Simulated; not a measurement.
# C4H7BO2 at 3 levels of theory: results, times and hardware

C4H7BO2 (SMILES C=CB1OCCO1) has 14 atoms, and is taken here as neutral and with spin multiplicity 1. A run at the CCSD(T)/def2-SVP level (133 basis functions) took 19 s, on 4 threads of an Arm Neoverse V1. Every run below took under a minute.

Neighbour distances include: C–O 1.43 Å, B–O 1.37 Å, C–C 1.34 to 1.54 Å, B–C 1.55 Å. Single points, computed with an electronic-structure code. Each one ran with 4 threads of an Arm Neoverse V1.

| Method | Basis | Energy (hartree) | Correlation energy (hartree) | Wall time | Notes |
| --- | --- | --- | --- | --- | --- |
| MP2 | def2-TZVPP (315 functions) | −331.37569 | −1.20706 | 6.9 s | 7 frozen orbitals |
| CCSD(T) | def2-SVP (133 functions) | −330.85145 | −1.06311 | 19 s | 7 frozen orbitals |

No cost ratio is given, since the runs differ in settings.

Another geometry was used too. Neighbour distances include: C–O 1.41 Å, B–O 1.37 Å, C–C 1.33 to 1.55 Å, B–C 1.56 Å. Single point, computed with an electronic-structure code. Settings: def2-SVP (133 functions); no search from other starts. r²SCAN-D4 took 1.4 s on 4 threads of an Arm Neoverse V1. Result: energy −331.57005 hartree.

The CCSD(T)/def2-SVP run was launched with `dft run input.yaml --threads 4 --pin off --max-ram 7830MiB --events-out events.jsonl --progress --plain --runs-dir runs`.

Each time is the wall time of a single run on a shared host, where other jobs can slow it. The times of the program are those of a development build of December 2026. Unless noted, its times include a search for a lower state from other starts. The results hold for the settings shown, and need not be converged.
